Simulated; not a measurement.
# Timings for CHGeNSb: HF and r²SCAN

CHGeNSb (SMILES [Ge-]#[N+][CH]=[Sb]) has 5 atoms, and is taken here as neutral and with spin multiplicity 2. A run at the r²SCAN-D4/def2-SVP level (91 basis functions) finished in 1.9 s, on 2 threads of an Intel Xeon 6975P-C (Granite Rapids). Every run below took under ten seconds.

Neighbour distances: C–Sb 2.03 Å, Ge–N 1.65 Å, C–N 1.31 Å, C–H 1.09 Å. Single points, computed with an electronic-structure code. Settings: unrestricted. Each run used 2 threads of an Intel Xeon 6975P-C (Granite Rapids).
- r²SCAN-D4 (def2-SVP, 91 functions; no search from other starts; core potential): 1.9 s; energy −2410.36197 hartree
- HF (STO-3G, 56 functions): 3.0 s; energy −8394.82002 hartree

No ratio is drawn from the two times, since the runs differ in settings. ⟨S²⟩ of the unrestricted determinant reaches 1.99, against 0.75 for a pure spin state.

The r²SCAN-D4/def2-SVP run was launched with `dft run input.yaml --threads 2 --pin off --max-ram 4350MiB --events-out events.jsonl --progress --plain --runs-dir runs`.

Each time is the wall time of a single run on a shared host, where other jobs can slow it. The times of the program are those of a development build of December 2026. Unless noted, its times include a search for a lower state from other starts. Results belong to these settings; their convergence is not shown here.
